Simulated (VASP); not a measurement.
# Timings for Cu3Te: PBE, r²SCAN and more

The system is a crystal of composition Cu3Te. A run at the r²SCAN level (4 atoms, 10×10×10 k mesh) finished in 3.6 min in VASP, with 1 MPI rank on an AMD EPYC (Zen 5).

Cell: 4 atoms, space group Pm-3m, edges of 3.947 Å, angles of 90°, 15.37 Å³ per atom. Single points, run with VASP 6.6.1. Settings: plane waves to 520 eV with PAW (Cu, Te); a 10×10×10 k mesh; no spin polarisation. Each run used 1 MPI rank on an AMD EPYC (Zen 5).
- LDA: 61 s; no gap, pressure −8.4 GPa
- PBE: 62 s; no gap, pressure 2.6 GPa
- r²SCAN: 3.6 min; no gap, pressure −2.2 GPa

On like hardware and at like settings, r²SCAN took about 3.5 times as long as LDA. The time of r²SCAN includes a first step with PBE, which took 48 s.

The starting cell is the same as above. Relaxation of cell and atoms, computed with VASP 6.6.1. Settings: plane waves to 660 eV with PAW (Cu, Te); a 12×12×12 k mesh; no spin polarisation. r²SCAN took 19 min with 1 MPI rank on an Intel Xeon. Result: relaxed volume 15.04 Å³/atom, no gap.

The time of r²SCAN includes a first relaxation with PBE, which took 3.8 min.

Each step of the r²SCAN (single point) run was launched with `mpirun -np 1 vasp_std > vasp.out`.

Times are wall-clock times, each measured once on a host shared with other jobs, which makes it rough. Results belong to these settings; their convergence is not shown here.
